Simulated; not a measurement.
What r²SCAN and CCSD(T) cost for C4H2F3NSe

C4H2F3NSe (SMILES FC(F)(F)c1c[se]cn1) has 11 atoms, and is taken here as neutral and with spin multiplicity 1. A run at the CCSD(T)/def2-SVP level (154 basis functions) needed 56 s, on 4 threads of an Arm Neoverse V2. Every run below took under a minute.

Neighbour distances include: C–Se 1.85 to 1.89 Å, C–F 1.34 to 1.35 Å, C–N 1.29 to 1.37 Å, C–C 1.37 to 1.50 Å. Single points, computed with an electronic-structure code. Hardware for each run: 4 threads of an Arm Neoverse V2.

Method   Basis                       Energy (hartree)  Correlation energy (hartree)  HOMO–LUMO gap (eV)  Dipole (D)  Wall time  Notes
PBE0     def2-SVPD (226 functions)   −2908.01186       –                             6.16                3.89        6.9 s      also forces
MP2      def2-TZVPP (324 functions)  −2907.27287       −1.83629                      –                   –           9.9 s      17 frozen orbitals
CCSD(T)  def2-SVP (154 functions)    −2906.05809       −1.52979                      –                   –           56 s       17 frozen orbitals

No ratio to PBE0/def2-SVPD is drawn for MP2/def2-TZVPP or CCSD(T)/def2-SVP, since the runs differ in settings.

Another geometry was used too. Neighbour distances include: C–Se 1.84 to 1.88 Å, C–F 1.33 to 1.35 Å, C–N 1.28 to 1.35 Å, C–C 1.37 to 1.50 Å. Single point, run with an electronic-structure code. Settings: def2-SVP (154 functions); no search from other starts. r²SCAN-D4 took 1.9 s on 4 threads of an Arm Neoverse V2. Result: energy −2908.53672 hartree.

The CCSD(T)/def2-SVP run was launched with:
    dft run input.yaml --threads 4 --pin off --max-ram 7830MiB --events-out events.jsonl --progress --plain --runs-dir runs

Each time is the wall time of a single run on a host shared with other jobs, which makes it rough. The program was a development build of December 2026, and later builds may differ in speed. Unless noted, its times include a search for a lower state from other starts. The results hold for the settings shown, and need not be converged.
